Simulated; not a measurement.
# CF2Ge: results and run times by method

CF2Ge (SMILES F[C]#[Ge][F]) has 4 atoms, and is taken here as neutral and with spin multiplicity 3, which need not be its ground state. A run at the CCSD(T)/def2-TZVPP level (141 basis functions) needed 4.4 min, on 1 thread of an Arm Neoverse V1. Every run below took under five minutes.

Neighbour distances: Ge–F 1.76 Å, Ge–C 2.01 Å, C–F 1.31 Å. Single points, run with an electronic-structure code. Settings: unrestricted. Hardware for each run: 1 thread of an Arm Neoverse V1.
- PBE0 (def2-TZVPD, 171 functions; also forces): 12 s; energy −2314.30688 hartree, dipole 2.06 D
- CCSD(T) (def2-TZVPP, 141 functions; 12 frozen orbitals): 4.4 min; energy −2313.01363 hartree, correlation energy −0.86909 hartree

No ratio is drawn from the two times, since the runs differ in settings.

The CCSD(T)/def2-TZVPP run was launched with `dft run input.yaml --threads 1 --pin off --max-ram 2610MiB --events-out events.jsonl --progress --plain --runs-dir runs`.

Each time is the wall time of a single run on a shared host, where other jobs can slow it. The program was a development build of December 2026, and later builds may differ in speed. Unless noted, its times include a search for a lower state from other starts. Results belong to these settings; their convergence is not shown here.
